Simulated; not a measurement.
# The cost of calculations on InAlSiH4

InAlSiH4 has 7 atoms, and is taken here as neutral and with spin multiplicity 3, which need not be its ground state. A run at the r²SCAN-D4/def2-SVP level (82 basis functions) took 3.9 s, on 1 thread of an Intel Xeon 6975P-C (Granite Rapids).

Neighbour distances include: In–Si 3.13 Å, In–Al 2.95 Å, Al–Si 2.39 Å, In–H 2.00 Å. Single points, run with an electronic-structure code. Settings: unrestricted. Each run used 1 thread of an Intel Xeon 6975P-C (Granite Rapids).
- r²SCAN-D4 (def2-SVP, 82 functions; no search from other starts; core potential): 3.9 s; energy −724.18057 hartree
- HF (STO-3G, 49 functions): 3.6 s; energy −6209.61490 hartree

No cost ratio is given, since the runs differ in settings. ⟨S²⟩ of the unrestricted determinant reaches 2.18, against 2.00 for a pure spin state.

The r²SCAN-D4/def2-SVP run was launched with `dft run input.yaml --threads 1 --pin off --max-ram 2610MiB --events-out events.jsonl --progress --plain --runs-dir runs`.

Each time is the wall time of a single run on a host shared with other jobs, which makes it rough. The program was a development build of December 2026, and later builds may differ in speed. Unless noted, its times include a search for a lower state from other starts. Results belong to these settings; their convergence is not shown here.
